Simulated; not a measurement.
How long does r²SCAN take for C6H7NO2?

C6H7NO2 (SMILES CC(=O)C1=CC1=C(N)O) has 16 atoms, and is taken here as neutral and with spin multiplicity 1. A run at the r²SCAN-D4/def2-SVP level (161 basis functions) took 3.6 s, on 2 threads of an Intel Xeon Platinum 8375C (Ice Lake). Every run below took under ten seconds.

Neighbour distances include: C–O 1.22 to 1.38 Å, C–N 1.39 Å, C–C 1.32 to 1.52 Å, O–H 0.96 Å. Single points, run with an electronic-structure code. Each run used 2 threads of an Intel Xeon Platinum 8375C (Ice Lake).

Method     Basis                     Energy (hartree)  HOMO–LUMO gap (eV)  Wall time  Notes
r²SCAN-D4  def2-SVP (161 functions)  −437.35624        1.33                3.6 s      no search from other starts
HF         STO-3G (52 functions)     −429.71563        –                   0.50 s

No ratio is drawn from the two times, since the runs differ in settings.

The r²SCAN-D4/def2-SVP run was launched with:
    dft run input.yaml --threads 2 --pin off --max-ram 5220MiB --events-out events.jsonl --progress --plain --runs-dir runs

Times are wall-clock times, each measured once on a shared host, where other jobs can slow it. The times of the program are those of a development build of December 2026. Unless noted, its times include a search for a lower state from other starts. Results belong to these settings; their convergence is not shown here.
